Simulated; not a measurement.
# What PBE and MP2 cost for C8H10O2RuSi

C8H10O2RuSi has 22 atoms, and is taken here as neutral and with spin multiplicity 1. A run at the MP2/def2-SVP level (239 basis functions) took 7.0 s, on 4 threads of an Arm Neoverse V2, building on an earlier run. Every run below took under a minute.

Neighbour distances include: Ru–Si 2.39 Å, Ru–C 1.86 to 2.28 Å, C–O 1.15 Å, C–C 1.42 to 1.49 Å. Single points, run with an electronic-structure code. Settings: no search from other starts. Each one ran with 4 threads of an Arm Neoverse V2.
- PBE-D4 (def2-TZVP, 447 functions; core potential; started from an earlier run): 10 s; energy −845.39786 hartree, HOMO–LUMO gap 3.92 eV
- r²SCAN-D4 (def2-TZVP, 447 functions; core potential; started from an earlier run): 19 s; energy −845.81990 hartree, HOMO–LUMO gap 4.27 eV
- HF (STO-3G, 96 functions): 1.2 s; energy −5136.11067 hartree, HOMO–LUMO gap 12.81 eV
- PBE0-D4 (def2-TZVP, 447 functions; core potential; started from an earlier run): 22 s; energy −845.38749 hartree, HOMO–LUMO gap 5.91 eV
- r²SCANh-D4 (def2-TZVP, 447 functions; core potential; started from an earlier run): 29 s; energy −845.76361 hartree, HOMO–LUMO gap 5.02 eV
- MP2 (def2-SVP, 239 functions; 15 frozen orbitals; core potential; started from an earlier run): 7.0 s; energy −843.18929 hartree, correlation energy −2.07136 hartree

No ratio to PBE-D4/def2-TZVP is drawn for the higher levels, because of different settings or a start from an earlier run.

The MP2/def2-SVP run was launched with `dft run in.yaml --threads 4 --pin off --events-out ev --progress --plain --max-ram 6963MiB`.

Each time is the wall time of a single run on a shared host, where other jobs can slow it. The program was a development build of December 2026, and later builds may differ in speed. The results hold for the settings shown, and need not be converged.
